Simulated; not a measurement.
# The cost of calculations on Ge13F20

Ge13F20 has 33 atoms, and is taken here as neutral and with spin multiplicity 1. A run at the RPA@PBE/def2-SVP level (696 basis functions) needed 15 s, on one NVIDIA H100 GPU and 11 threads of an AMD EPYC 7R13 (Zen 3), building on an earlier run. Every run below took under a minute.

Neighbour distances: Ge–Ge 2.47 to 2.50 Å, Ge–F 1.75 to 1.86 Å. Single points, computed with an electronic-structure code. Each one ran with one NVIDIA H100 GPU and 11 threads of an AMD EPYC 7R13 (Zen 3).

| Method | Basis | Energy (hartree) | Correlation energy (hartree) | HOMO–LUMO gap (eV) | Dipole (D) | Wall time | Notes |
| --- | --- | --- | --- | --- | --- | --- | --- |
| PBE | ANO-RCC-VTZP (1159 functions) | −29279.76802 | – | – | 3.50 | 54 s | density fitting; also forces |
| r²SCAN-D4 | def2-TZVP (1244 functions) | −28999.00766 | – | 2.31 | – | 7.5 s | no search from other starts; density fitting; started from an earlier run |
| HF | 6-31G (531 functions) | −28964.60263 | – | 9.19 | – | 6.0 s | no search from other starts; density fitting |
| B3LYP-D4 | 6-31G (531 functions) | −28994.67847 | – | 3.42 | – | 8.0 s | no search from other starts; density fitting |
| PBE0-D4 | def2-SVP (696 functions) | −28988.72273 | – | 3.70 | – | 7.0 s | no search from other starts; density fitting; started from an earlier run |
| MP2 | def2-SVP (696 functions) | −28970.92609 | −6.58150 | – | – | 12 s | 137 frozen orbitals; no search from other starts; started from an earlier run |
| RPA@PBE | def2-SVP (696 functions) | −28973.13596 | −9.39807 | – | – | 15 s | 137 frozen orbitals; no search from other starts; started from an earlier run |

No ratio to PBE/ANO-RCC-VTZP is drawn for the higher levels, since the runs differ in settings.

The RPA@PBE/def2-SVP run was launched with `dft run in.yaml --threads 11 --pin off --events-out ev --progress --plain --max-ram 174080MiB --backend cuda --devices 0, --max-vram 75GiB`.

Times are wall-clock times, each measured once on a host shared with other jobs, which makes it rough. The times of the program are those of a development build of December 2026. Unless noted, its times include a search for a lower state from other starts. The results hold for the settings shown, and need not be converged.
